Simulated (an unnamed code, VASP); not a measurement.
# Hg3Te2Br2 at 4 levels of theory: results, times and hardware

The system is a crystal of composition Hg3Te2Br2. A run at the HSE06 level (14 atoms, 4×4×4 k mesh) finished in 11 min in the unnamed code, on 4 threads of an Intel Xeon Platinum 8488C (Sapphire Rapids).

Cell: 14 atoms, space group I2_13, edges of 8.423 Å, angles of 109.5°, 32.86 Å³ per atom. Single points with forces, stress, DOS, Bader charges, populations and fields on a grid, computed with the unnamed code. Settings: a 4×4×4 k mesh; no spin polarisation. Each run used 4 threads of an Intel Xeon Platinum 8488C (Sapphire Rapids).
- r²SCAN (plane waves to 500 eV with PAW (an earlier set); also bands on a path): 2.3 min; gap 2.16 eV, pressure 0.0 GPa, largest force 0.005 eV/Å
- HSE06 (plane waves to 420 eV with PAW (an earlier set); also bands on a path): 11 min; gap 2.74 eV, pressure 0.2 GPa, largest force 0.160 eV/Å
- PBE0 (plane waves to 420 eV with PAW (an earlier set)): 5.7 min; gap 3.39 eV, pressure 0.1 GPa, largest force 0.168 eV/Å

No ratio to r²SCAN is drawn for HSE06 or PBE0, since the runs differ in settings.

Another cell: 14 atoms, space group I2_13, edges of 8.448 Å, angles of 109.5°, 33.15 Å³ per atom. Single points with forces, stress and field gradients, computed with VASP 6.6.1. Settings: plane waves to 520 eV with PAW (Br, Hg, Te); a 4×4×4 k mesh; no spin polarisation.
- PBE: gap 1.84 eV, pressure 1.2 GPa, largest force 0.217 eV/Å
- r²SCAN: gap 2.19 eV, pressure −0.1 GPa, largest force 0.019 eV/Å

From PBE to r²SCAN the gap goes from 1.84 to 2.19 eV.

Starting cell: 14 atoms, space group I2_13, edges of 8.262 Å, angles of 109.5°, 31.01 Å³ per atom. Relaxation of cell and atoms, computed with the unnamed code. Settings: plane waves to 500 eV with PAW (an earlier set); a 4×4×4 k mesh; no spin polarisation. r²SCAN took 2.0 min on 4 threads of an Intel Xeon Platinum 8488C (Sapphire Rapids). Result: relaxed volume 32.86 Å³/atom, gap 2.16 eV.

The HSE06 run was launched with `dft run input.yaml --threads 4 --pin off --max-ram 10240MiB --backend cpu --events-out ev --progress --plain --runs-dir out`.

Each time is the wall time of a single run on a host shared with other jobs, which makes it rough. The times of the unnamed code are those of a development build of December 2026. Gaps are read on the k mesh, which can miss the band edges. Results belong to these settings; their convergence is not shown here.
